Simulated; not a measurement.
# What PBE and CCSD(T) cost for BSiH3F

BSiH3F has 6 atoms, and is taken here as neutral and with spin multiplicity 2. A run at the CCSD(T)/def2-TZVPP level (146 basis functions) finished in 48 s, on 2 threads of an Arm Neoverse V1.

Neighbour distances: B–Si 2.03 Å, B–F 1.30 Å, Si–H 1.49 Å. Single points, run with an electronic-structure code. Settings: def2-TZVPP (146 functions); unrestricted. Each run used 2 threads of an Arm Neoverse V1.
- PBE-D4: 2.1 s; energy −415.71865 hartree
- r²SCAN-D4: 5.0 s; energy −415.92389 hartree
- B3LYP-D4: 3.0 s; energy −416.04405 hartree
- PBE0-D4: 3.0 s; energy −415.75424 hartree
- ωB97M-V: 11 s; energy −415.93837 hartree
- CCSD(T) (7 frozen orbitals): 48 s; energy −415.33830 hartree, correlation energy −0.49420 hartree

No ratio to PBE-D4 is drawn for the higher levels, because of different settings or searches for a lower state.

The CCSD(T) run was launched with `dft run in.yaml --threads 2 --pin off --events-out ev --progress --plain --max-ram 4352MiB`.

Each time is the wall time of a single run on a shared host, where other jobs can slow it. The program was a development build of December 2026, and later builds may differ in speed. Unless noted, its times include a search for a lower state from other starts. Results belong to these settings; their convergence is not shown here.
